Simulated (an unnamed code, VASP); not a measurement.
# What r²SCAN cost for Zn6

The system is a slab of composition Zn6. A run at the r²SCAN level (6 atoms, 14×14×1 k mesh) finished in 20 s in the unnamed code, on 2 threads of an Intel Xeon at 2.3 GHz.

Starting cell: 6 atoms, edges of 2.636, 2.636 and 28.731 Å, angles of 90°, 90° and 120°. Relaxation of the atoms, computed with VASP 6.6.1. Settings: plane waves to 520 eV with PAW (Zn); a 16×16×1 k mesh; no spin polarisation; PBE. Result: no gap.

Another structure of this composition: 6 atoms, edges of 2.630, 2.630 and 27.931 Å, angles of 90°, 90° and 60°. Single point with forces, computed with the unnamed code. Settings: plane waves to 500 eV with PAW (an earlier set); a 14×14×1 k mesh; no spin polarisation. r²SCAN took 20 s on 2 threads of an Intel Xeon at 2.3 GHz. Result: no gap, largest force 0.143 eV/Å.

The r²SCAN run was launched with `dft run input.yaml --threads 2 --pin off --max-ram 4096MiB --backend cpu --events-out ev --progress --plain --runs-dir out`.

Each time is the wall time of a single run on a shared host, where other jobs can slow it. The unnamed code was a development build of December 2026, and later builds may differ in speed. Results belong to these settings; their convergence is not shown here.
